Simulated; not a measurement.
# BSiNH at 13 levels of theory: results, times and hardware

BSiNH has 4 atoms, and is taken here with a charge of +1 and with spin multiplicity 3, which need not be its ground state. A run at the CCSD(T)/def2-QZVPP level (214 basis functions) finished in 11 min, on 4 threads of an Arm Neoverse V2.

Neighbour distances: Si–N 1.55 Å, B–Si 2.11 Å, N–H 1.00 Å. Single points, computed with an electronic-structure code.

| Method | Basis | Energy (hartree) | Correlation energy (hartree) | Wall time | Hardware | Notes |
| --- | --- | --- | --- | --- | --- | --- |
| BLYP | cc-pVDZ (51 functions) | −369.14961 | – | 4.6 s | 1 thread, Intel Xeon 6975P-C (Granite Rapids) | unrestricted |
| PBE | cc-pVDZ (51 functions) | −368.91328 | – | 4.9 s | 1 thread, Intel Xeon 6975P-C (Granite Rapids) | unrestricted |
| r²SCAN | cc-pVDZ (51 functions) | −369.09320 | – | 6.5 s | 1 thread, Intel Xeon 6975P-C (Granite Rapids) | unrestricted |
| HF | cc-pVDZ (51 functions) | −368.18787 | – | 2.0 s | 1 thread, Intel Xeon 6975P-C (Granite Rapids) | unrestricted |
| HSE06 | cc-pVDZ (51 functions) | −368.92541 | – | 3.9 s | 1 thread, Intel Xeon 6975P-C (Granite Rapids) | unrestricted |
| PBE0 | cc-pVDZ (51 functions) | −368.93555 | – | 3.0 s | 1 thread, Intel Xeon 6975P-C (Granite Rapids) | unrestricted |
| ωB97M-V | cc-pVDZ (51 functions) | −369.10622 | – | 7.5 s | 1 thread, Intel Xeon 6975P-C (Granite Rapids) | unrestricted |
| B2PLYP | cc-pVDZ (51 functions) | −368.94982 | – | 8.0 s | 1 thread, Intel Xeon 6975P-C (Granite Rapids) | 7 frozen orbitals; unrestricted |
| MP2 | cc-pVDZ (51 functions) | −368.40496 | −0.24747 | 2.8 s | 1 thread, Intel Xeon 6975P-C (Granite Rapids) | 7 frozen orbitals; restricted open-shell; also forces |
| RPA@PBE | cc-pVDZ (51 functions) | −368.62199 | −0.49882 | 6.0 s | 1 thread, Intel Xeon 6975P-C (Granite Rapids) | 7 frozen orbitals; unrestricted |
| MRCISD+Q(8,7) | STO-3G (20 functions) | −364.03374 | – | 5.5 s | 1 thread, Intel Xeon 6975P-C (Granite Rapids) | restricted open-shell |
| CCSD(T) | cc-pVDZ (51 functions) | −368.47903 | −0.29116 | 23 s | 1 thread, Intel Xeon 6975P-C (Granite Rapids) | 7 frozen orbitals; unrestricted |
| CCSD(T) | def2-TZVPP (118 functions) | −368.57409 | −0.34626 | 12 s | 1 × NVIDIA H100 + 2 threads, AMD EPYC 7R13 (Zen 3) | 7 frozen orbitals; unrestricted |
| CCSD(T) | def2-QZVPP (214 functions) | −368.60614 | −0.36617 | 11 min | 4 threads, Arm Neoverse V2 | 7 frozen orbitals; unrestricted |
| CCSDT(Q) | cc-pVDZ (51 functions) | −368.48614 | −0.33345 | 67 s | 1 thread, Intel Xeon 6975P-C (Granite Rapids) | 7 frozen orbitals; restricted open-shell |

No ratio to PBE/cc-pVDZ is drawn for the higher levels, because of different hardware or settings or searches for a lower state. Some correlated runs don't start from the lowest Hartree–Fock determinant. ⟨S²⟩ of the unrestricted determinant reaches 2.70, against 2.00 for a pure spin state. The T1 diagnostic reaches 0.088, so coupled cluster is less dependable here than usual.

The CCSD(T)/def2-QZVPP run was launched with `dft run in.yaml --threads 4 --pin off --events-out ev --progress --plain --max-ram 9574MiB`.

Times are wall-clock times, each measured once on a shared host, where other jobs can slow it. Other jobs may have used the GPU too. The times of the program are those of a development build of December 2026. Unless noted, its times include a search for a lower state from other starts. The results hold for the settings shown, and need not be converged.
